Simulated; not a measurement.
# The cost of calculations on P7S2

P7S2 has 9 atoms, and is taken here with a charge of +1 and with spin multiplicity 1. A run at the CCSD(T)/def2-SVP level (162 basis functions) finished in 29 s, on 4 threads of an Arm Neoverse V1, building on an earlier run. Every run below took under a minute.

Neighbour distances: P–S 2.16 to 2.28 Å, P–P 2.24 to 2.41 Å. Single points, run with an electronic-structure code. Hardware for each run: 4 threads of an Arm Neoverse V1.

| Method | Basis | Energy (hartree) | Correlation energy (hartree) | HOMO–LUMO gap (eV) | Wall time | Notes |
| --- | --- | --- | --- | --- | --- | --- |
| PBE-D4 | def2-TZVP (333 functions) | −3184.47192 | – | 2.34 | 9.0 s | no search from other starts; started from an earlier run; also forces |
| r²SCAN-D4 | def2-TZVP (333 functions) | −3185.61164 | – | 2.56 | 16 s | no search from other starts; started from an earlier run |
| B3LYP-D4 | def2-TZVP (333 functions) | −3186.00212 | – | 3.63 | 19 s | no search from other starts; started from an earlier run |
| HSE06-D4 | def2-TZVP (333 functions) | −3184.63076 | – | 3.23 | 19 s | no search from other starts; started from an earlier run |
| PBE0-D4 | def2-TZVP (333 functions) | −3184.69115 | – | 3.97 | 24 s | no search from other starts; started from an earlier run |
| B2GP-PLYP | def2-SVPD (222 functions) | −3183.13849 | – | – | 54 s | 45 frozen orbitals; also forces |
| MP2 | def2-TZVP (333 functions) | −3181.48561 | −1.35550 | – | 16 s | 45 frozen orbitals; no search from other starts; started from an earlier run |
| CCSD(T) | def2-SVP (162 functions) | −3180.18097 | −1.18383 | – | 29 s | 45 frozen orbitals; no search from other starts; started from an earlier run |

No ratio to PBE-D4/def2-TZVP is drawn for the higher levels, since the runs differ in settings.

The CCSD(T)/def2-SVP run was launched with `dft run in.yaml --threads 4 --pin off --events-out ev --progress --plain --max-ram 4787MiB`.

Times are wall-clock times, each measured once on a host shared with other jobs, which makes it rough. The times of the program are those of a development build of December 2026. Unless noted, its times include a search for a lower state from other starts. Results belong to these settings; their convergence is not shown here.
